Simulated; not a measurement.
# Timings for BeSiP2: PBE, G₀W₀@PBE and more

The system is a crystal of composition BeSiP2. A run at the G₀W₀@PBE level (4 atoms, 6×6×4 k mesh) finished in 90 s, on 2 threads of an Arm Neoverse V1.

Cell: 4 atoms, space group P3m1, edges of 3.599, 3.599 and 5.964 Å, angles of 90°, 90° and 120°, 16.73 Å³ per atom. Single points, run with an electronic-structure code. Settings: no spin polarisation.

| Method | Basis | k mesh | Gap (eV) | Pressure (GPa) | Largest force (eV/Å) | Wall time | Hardware | Notes |
| --- | --- | --- | --- | --- | --- | --- | --- | --- |
| PBE | PAW, 420 eV | 12×12×4 | 0.18 | 1.0 | 0.235 | 11 s | 2 threads, Arm Neoverse N1 | also forces, stress, bands on a path and fields on a grid |
| r²SCAN | PAW, 500 eV | 6×6×4 | 0.44 | 0.1 | 0.015 | 3.2 s | 2 threads, Arm Neoverse V2 | also forces and stress |
| HF | PAW, 420 eV | 6×6×4 | 6.35 | 4.5 | 0.733 | 2.6 min | 2 threads, Arm Neoverse N1 | also forces, stress and bands on a path |
| HSE06 | PAW, 420 eV | 6×6×4 | 0.86 | −0.7 | 0.081 | 1.9 min | 2 threads, Arm Neoverse N1 | also forces, stress and bands on a path |
| PBE0 | PAW, 420 eV | 6×6×4 | 1.54 | −0.8 | 0.076 | 1.9 min | 2 threads, Arm Neoverse N1 | also forces, stress and bands on a path |
| G₀W₀@LDA | PAW, 420 eV | 6×6×2 | 0.91 | – | – | 2.6 min | 2 threads, Arm Neoverse V1 | 251 empty bands; screening to 140 eV; contour deformation |
| G₀W₀@PBE | PAW, 420 eV | 6×6×4 | 0.81 | – | – | 90 s | 2 threads, Arm Neoverse V1 | 108 empty bands; screening to 80 eV; contour deformation |
| G₀W₀@r²SCAN | PAW, 500 eV | 6×6×2 | 1.06 | – | – | 2.7 min | 2 threads, Arm Neoverse V1 | 251 empty bands; screening to 140 eV; contour deformation |

On like hardware and at like settings, PBE0 took about 0.75 times as long as HF. A ratio under one can come from fewer iterations or a quieter host. No ratio to HF is drawn for G₀W₀@LDA, G₀W₀@PBE or G₀W₀@r²SCAN, since the runs differ in hardware and settings. The 0.91 eV of G₀W₀@LDA is a quasiparticle gap; its starting point has 0.16 eV.

The starting cell is the same as above. Relaxation of cell and atoms, computed with an electronic-structure code. Further output: fields on a grid. Settings: plane waves to 420 eV with PAW; a 6×6×4 k mesh; no spin polarisation. HSE06 took 3.5 min on 2 threads of an Arm Neoverse N1. Result: relaxed volume 16.61 Å³/atom, gap 0.85 eV.

Starting cell: 4 atoms, space group P3m1, edges of 3.611, 3.611 and 5.972 Å, angles of 90°, 90° and 120°, 16.86 Å³ per atom. Relaxations of cell and atoms, run with an electronic-structure code. Settings: a 12×12×4 k mesh; no spin polarisation. Each one ran with 2 threads of an Arm Neoverse N1.

| Method | Basis | Relaxed volume (Å³/atom) | Gap (eV) | Wall time | Notes |
| --- | --- | --- | --- | --- | --- |
| LDA | PAW, 420 eV | 16.12 | 0.09 | 28 s | also fields on a grid |
| r²SCAN | PAW, 500 eV | 16.73 | 0.41 | 54 s |  |

No cost ratio is given, since the runs differ in settings.

The G₀W₀@PBE run was launched with `dft run input.yaml --threads 2 --pin off --max-ram 3686MiB --backend cpu --events-out ev --progress --plain --runs-dir out`.

Each time is the wall time of a single run on a host shared with other jobs, which makes it rough. The program was a development build of December 2026, and later builds may differ in speed. Gaps are read on the k mesh, which can miss the band edges. The results hold for the settings shown, and need not be converged.
